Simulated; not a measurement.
# Timings for C2H9NSn: BLYP, CCSD(T) and more

C2H9NSn (SMILES CC[NH][SnH3]) has 13 atoms, and is taken here as neutral and with spin multiplicity 1. A run at the CCSD(T)/def2-TZVPP level (269 basis functions) took 5.7 min, on 4 threads of an Arm Neoverse V2.

Neighbour distances include: Sn–N 2.03 Å, C–N 1.45 Å, C–C 1.52 Å, Sn–H 1.70 to 1.72 Å. Single points, computed with an electronic-structure code. Settings: core potential. Hardware for each run: 4 threads of an Arm Neoverse V2.

| Method | Basis | Energy (hartree) | Correlation energy (hartree) | HOMO–LUMO gap (eV) | Dipole (D) | Wall time | Notes |
| --- | --- | --- | --- | --- | --- | --- | --- |
| BLYP-D4 | def2-TZVPP (269 functions) | −350.59038 | – | 4.35 | – | 2.5 s |  |
| revPBE-D4 | def2-TZVPP (269 functions) | −350.73191 | – | 4.44 | – | 2.7 s |  |
| B97M-V | def2-TZVPP (269 functions) | −350.70328 | – | 4.92 | – | 12 s |  |
| r²SCAN-D4 | def2-TZVPP (269 functions) | −350.70139 | – | 5.06 | 0.72 | 6.0 s | also forces |
| HSE06-D4 | def2-TZVPP (269 functions) | −350.53872 | – | 5.74 | – | 3.9 s |  |
| PBE0-D4 | def2-TZVPP (269 functions) | −350.54957 | – | 6.50 | – | 3.5 s |  |
| r²SCAN0-D4 | def2-TZVPP (269 functions) | −350.66111 | – | 6.95 | – | 6.0 s |  |
| B2PLYP | def2-TZVPP (269 functions) | −350.36715 | – | – | – | 7.5 s | 7 frozen orbitals |
| MP2 | def2-QZVPP (523 functions) | −349.96638 | −1.15880 | – | – | 33 s | 7 frozen orbitals |
| RPA@PBE | def2-TZVPP (269 functions) | −350.20688 | −1.46187 | – | – | 8.5 s | 7 frozen orbitals |
| CCSD(T) | def2-TZVPP (269 functions) | −349.77954 | −0.98081 | – | – | 5.7 min | 7 frozen orbitals |

At the same numerical settings on the same kind of machine, B2PLYP/def2-TZVPP took about 3.0 times as long as BLYP-D4/def2-TZVPP, RPA@PBE/def2-TZVPP about 3.4 times and CCSD(T)/def2-TZVPP about 140 times. No ratio to BLYP-D4/def2-TZVPP is drawn for r²SCAN-D4/def2-TZVPP or MP2/def2-QZVPP, since the runs differ in settings.

The CCSD(T)/def2-TZVPP run was launched with `dft run in.yaml --threads 4 --pin off --events-out ev --progress --plain --max-ram 10444MiB`.

Each time is the wall time of a single run on a host shared with other jobs, which makes it rough. The times of the program are those of a development build of December 2026. Unless noted, its times include a search for a lower state from other starts. Results belong to these settings; their convergence is not shown here.
